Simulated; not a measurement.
# What MP2 and CCSD(T) cost for AlBr3

AlBr3 has 4 atoms, and is taken here as neutral and with spin multiplicity 3, which need not be its ground state. A run at the CCSD(T)/def2-SVP level (114 basis functions) finished in 26 s, on 2 threads of an AMD EPYC 9B45 (Zen 5). Every run below took under a minute.

Neighbour distances: Br–Br 2.91 Å, Al–Br 2.28 to 2.46 Å. Single points, computed with an electronic-structure code. Settings: unrestricted. Each one ran with 2 threads of an AMD EPYC 9B45 (Zen 5).

| Method | Basis | Energy (hartree) | Correlation energy (hartree) | Wall time | Notes |
| --- | --- | --- | --- | --- | --- |
| MP2 | def2-TZVPP (186 functions) | −7960.14237 | −0.87023 | 10 s | 32 frozen orbitals |
| CCSD(T) | def2-SVP (114 functions) | −7958.99398 | −0.75423 | 26 s | 32 frozen orbitals |

No cost ratio is given, since the runs differ in settings.

The CCSD(T)/def2-SVP run was launched with `dft run input.yaml --threads 2 --pin off --max-ram 5220MiB --events-out events.jsonl --progress --plain --runs-dir runs`.

Each time is the wall time of a single run on a shared host, where other jobs can slow it. The times of the program are those of a development build of December 2026. Unless noted, its times include a search for a lower state from other starts. Results belong to these settings; their convergence is not shown here.
